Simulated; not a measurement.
# Li3: results and run times by method

Li3 has 3 atoms, and is taken here as neutral and with spin multiplicity 2. A run at the PBE0/def2-TZVP level (42 basis functions) needed 1.9 s, on 4 threads of an Arm Neoverse V2. Every run below took under ten seconds.

Neighbour distances: Li–Li 3.05 Å. Single points, computed with an electronic-structure code. Settings: def2-TZVP (42 functions); unrestricted. Hardware for each run: 4 threads of an Arm Neoverse V2.
- PBE (no search from other starts; started from an earlier run): 0.45 s; energy −22.43643 hartree
- r²SCAN (no search from other starts; started from an earlier run): 1.0 s; energy −22.48804 hartree
- PBE0: 1.9 s; energy −22.44941 hartree

No ratio to PBE is drawn for r²SCAN or PBE0, because of different settings or a start from an earlier run. ⟨S²⟩ of the unrestricted determinant reaches 0.93, against 0.75 for a pure spin state.

The PBE0 run was launched with `dft run in.yaml --threads 4 --pin off --events-out ev --progress --plain --max-ram 3916MiB`.

Each time is the wall time of a single run on a host shared with other jobs, which makes it rough. The program was a development build of December 2026, and later builds may differ in speed. Unless noted, its times include a search for a lower state from other starts. The results hold for the settings shown, and need not be converged.
